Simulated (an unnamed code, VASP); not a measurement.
# What r²SCAN cost for KScBr4

The system is a crystal of composition KScBr4. A relaxation of cell and atoms at the r²SCAN+rVV10 level (6 atoms, 6×6×6 k mesh) needed 99 s in the unnamed code, on 2 threads of an Arm Neoverse V2.

Starting cell: 6 atoms, space group R-3m, edges of 8.511 Å, angles of 34.8°, 29.82 Å³ per atom. Relaxation of cell and atoms, computed with the unnamed code. Further output: fields on a grid. Settings: plane waves to 500 eV with PAW; a 6×6×6 k mesh; no spin polarisation. r²SCAN+rVV10 took 99 s on 2 threads of an Arm Neoverse V2. Result: relaxed volume 30.01 Å³/atom, gap 2.45 eV.

Another cell: 6 atoms, space group Cm, edges of 8.140, 8.141 and 9.235 Å, angles of 34.6°, 50.6° and 38.3°, 35.81 Å³ per atom. Single point with forces and stress, run with VASP 6.6.1. Settings: plane waves to 520 eV with PAW (Br, K_sv, Sc_sv); a 4×4×4 k mesh; no spin polarisation; PBEsol. Result: gap 2.09 eV, pressure 0.1 GPa, largest force 0.027 eV/Å.

The r²SCAN+rVV10 run was launched with `dft run input.yaml --threads 2 --pin off --max-ram 2211MiB --backend cpu --events-out ev --progress --plain --runs-dir out`.

Times are wall-clock times, each measured once on a shared host, where other jobs can slow it. The times of the unnamed code are those of a development build of December 2026. Gaps are read on the k mesh, which can miss the band edges. Results belong to these settings; their convergence is not shown here.
